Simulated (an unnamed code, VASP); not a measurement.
# What PBE cost for RhTe2

The system is a crystal of composition RhTe2.

Cell: 3 atoms, space group P-3m1, edges of 3.966, 3.966 and 5.495 Å, angles of 90°, 90° and 120°, 24.94 Å³ per atom. Single points with forces, stress, bands on a path, DOS, Bader charges and populations, run with the unnamed code. Settings: plane waves to 420 eV with PAW; a 12×12×8 k mesh; no spin polarisation. Each run used 1 thread of an Arm Neoverse V1.

| Method | Gap (eV) | Pressure (GPa) | Largest force (eV/Å) | Wall time | Notes |
| --- | --- | --- | --- | --- | --- |
| PBE | none | 0.0 | 0.001 | 64 s | also fields on a grid |
| PBEsol | none | −4.2 | 0.252 | 62 s |  |

No ratio is drawn from the two times, since the runs differ in settings.

Another cell: 3 atoms, space group P-3m1, edges of 3.938, 3.938 and 5.513 Å, angles of 90°, 90° and 120°, 24.67 Å³ per atom. Single point with forces and stress, run with VASP 6.6.1. Settings: plane waves to 550 eV with PAW (Rh_pv, Te); an 11×11×7 k mesh; no spin polarisation; r²SCAN with 1 MPI rank on an Intel Xeon Platinum 8375C (Ice Lake). Result: no gap, pressure −0.1 GPa.

Each step of the r²SCAN run was launched with `mpirun -np 1 vasp_std > vasp.out`.

Times are wall-clock times, each measured once on a shared host, where other jobs can slow it. The unnamed code was a development build of December 2026, and later builds may differ in speed. The results hold for the settings shown, and need not be converged.
